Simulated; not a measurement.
Timings for BSiHCl2F: HF and r²SCAN

BSiHCl2F (SMILES F[Si+](Cl)BCl) has 6 atoms, and is taken here with a charge of +1 and with spin multiplicity 1. A run at the r²SCAN-D4/def2-SVP level (87 basis functions) finished in 5.7 s, on 1 thread of an AMD EPYC (Zen 3). Every run below took under ten seconds.

Neighbour distances include: Si–Cl 1.94 Å, Si–F 1.59 Å, B–Cl 1.67 Å, B–Si 1.98 Å. Single points, run with an electronic-structure code. Each run used 1 thread of an AMD EPYC (Zen 3).

Method     Basis                    Energy (hartree)  HOMO–LUMO gap (eV)  Wall time  Notes
r²SCAN-D4  def2-SVP (87 functions)  −1334.36030       3.72                5.7 s      no search from other starts
HF         STO-3G (38 functions)    −1317.60106       –                   1.0 s

No ratio is drawn from the two times, since the runs differ in settings.

The r²SCAN-D4/def2-SVP run was launched with:
    dft run input.yaml --threads 1 --pin off --max-ram 2610MiB --events-out events.jsonl --progress --plain --runs-dir runs

Times are wall-clock times, each measured once on a shared host, where other jobs can slow it. The times of the program are those of a development build of December 2026. Unless noted, its times include a search for a lower state from other starts. Results belong to these settings; their convergence is not shown here.
